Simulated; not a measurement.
# C5H8O2 at 2 levels of theory: results, times and hardware

C5H8O2 (SMILES CCC(=O)C=CO) has 15 atoms, and is taken here as neutral and with spin multiplicity 3, which need not be its ground state. A run at the B2PLYP/aug-cc-pVDZ level (233 basis functions) took 55 s, on 4 threads of an Arm Neoverse V2. Every run below took under five minutes.

Neighbour distances: C–O 1.24 to 1.31 Å, C–C 1.36 to 1.51 Å, O–H 1.01 Å, C–H 1.08 to 1.10 Å. Single points with forces, computed with an electronic-structure code. Settings: aug-cc-pVDZ (233 functions); unrestricted. Hardware for each run: 4 threads of an Arm Neoverse V2.

| Method | Energy (hartree) | Dipole (D) | Wall time | Notes |
| --- | --- | --- | --- | --- |
| PBE0 | −345.32190 | 3.11 | 71 s |  |
| B2PLYP | −345.36969 | – | 55 s | 7 frozen orbitals; no search from other starts |

No ratio is drawn from the two times, since the runs differ in settings.

The B2PLYP run was launched with `dft run in.yaml --threads 4 --pin off --events-out ev --progress --plain --max-ram 11315MiB`.

Each time is the wall time of a single run on a host shared with other jobs, which makes it rough. The program was a development build of December 2026, and later builds may differ in speed. Unless noted, its times include a search for a lower state from other starts. Results belong to these settings; their convergence is not shown here.
